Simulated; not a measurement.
# What HF and r²SCAN cost for C3H8BrGa

C3H8BrGa (SMILES [CH3][GaH-]1[CH2]C[Br+]1) has 13 atoms, and is taken here as neutral and with spin multiplicity 1. A run at the r²SCAN-D4/def2-SVP level (146 basis functions) took 3.9 s, on 2 threads of an AMD EPYC 7R43 (Zen 3). Every run below took under ten seconds.

Neighbour distances include: Ga–Br 2.71 Å, C–Br 1.99 Å, Ga–C 2.02 to 2.07 Å, C–C 1.52 Å. Single points, computed with an electronic-structure code. Each run used 2 threads of an AMD EPYC 7R43 (Zen 3).

| Method | Basis | Energy (hartree) | Wall time | Notes |
| --- | --- | --- | --- | --- |
| r²SCAN-D4 | def2-SVP (146 functions) | −4617.40032 | 3.9 s | no search from other starts |
| HF | STO-3G (59 functions) | −4562.42854 | 0.75 s |  |

No cost ratio is given, since the runs differ in settings.

The r²SCAN-D4/def2-SVP run was launched with `dft run input.yaml --threads 2 --pin off --max-ram 4350MiB --events-out events.jsonl --progress --plain --runs-dir runs`.

Each time is the wall time of a single run on a host shared with other jobs, which makes it rough. The program was a development build of December 2026, and later builds may differ in speed. Unless noted, its times include a search for a lower state from other starts. Results belong to these settings; their convergence is not shown here.
